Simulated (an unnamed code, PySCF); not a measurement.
# How long does PBE0 take for C4H6BrFO2?

C4H6BrFO2 (SMILES COCC(F)C(=O)Br) has 14 atoms, and is taken here as neutral and with spin multiplicity 1. An NMR calculation at the PBE0/pcSseg-1 level (190 basis functions) took 40 s in PySCF, on 1 thread of an Arm Neoverse V1.

Neighbour distances include: C–Br 1.94 Å, C–F 1.37 Å, C–O 1.18 to 1.41 Å, C–C 1.51 to 1.54 Å. Single points, computed with the unnamed code. Hardware for each run: 4 threads of an Arm Neoverse V1.

| Method | Basis | Energy (hartree) | Notes |
| --- | --- | --- | --- |
| r²SCAN-D4 | def2-SVP (160 functions) | −2979.62243 | no search from other starts |
| HF | STO-3G (59 functions) | −2943.47966 |  |

Another geometry was used too. Neighbour distances include: C–Br 1.95 Å, C–F 1.37 Å, C–O 1.17 to 1.41 Å, C–C 1.51 to 1.53 Å. NMR calculation with field gradients and fields on a grid, computed with PySCF 2.14.0 (with in-house routines). Settings: pcSseg-1 (190 functions); density fitting. PBE0 took 40 s on 1 thread of an Arm Neoverse V1. Result: mean C shielding 81.3 ppm, mean H shielding 27.65 ppm, HOMO–LUMO gap 6.84 eV.

The r²SCAN-D4/def2-SVP run was launched with `dft run input.yaml --threads 4 --pin off --max-ram 7830MiB --events-out events.jsonl --progress --plain --runs-dir runs`.

Times are wall-clock times, each measured once on a shared host, where other jobs can slow it. The results hold for the settings shown, and need not be converged.
